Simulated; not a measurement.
# How long does r²SCAN take for LuCl3?

The system is a crystal of composition LuCl3. A relaxation of cell and atoms at the r²SCAN+rVV10 level (8 atoms, 4×4×4 k mesh) finished in 37 s, on 4 threads of an Arm Neoverse V2.

Starting cell: 8 atoms, space group R-3c, edges of 6.962 Å, angles of 55°, 26.36 Å³ per atom. Relaxation of cell and atoms, computed with an electronic-structure code. Further output: fields on a grid. Settings: plane waves to 500 eV with PAW; a 4×4×4 k mesh; no spin polarisation. r²SCAN+rVV10 took 37 s on 4 threads of an Arm Neoverse V2. Result: relaxed volume 25.97 Å³/atom, gap 5.15 eV.

Starting cell: 8 atoms, space group R-3c, edges of 7.260 Å, angles of 59.8°, 33.67 Å³ per atom. Relaxation of cell and atoms, run with an electronic-structure code. Settings: plane waves to 420 eV with PAW; a 4×4×4 k mesh; no spin polarisation. PBEsol took 31 s on 4 threads of an Arm Neoverse V2. Result: relaxed volume 26.36 Å³/atom, gap 4.63 eV.

The r²SCAN+rVV10 run was launched with `dft run input.yaml --threads 4 --pin off --max-ram 4608MiB --backend cpu --events-out ev --progress --plain --runs-dir out`.

Each time is the wall time of a single run on a host shared with other jobs, which makes it rough. The program was a development build of December 2026, and later builds may differ in speed. Gaps are read on the k mesh, which can miss the band edges. Results belong to these settings; their convergence is not shown here.
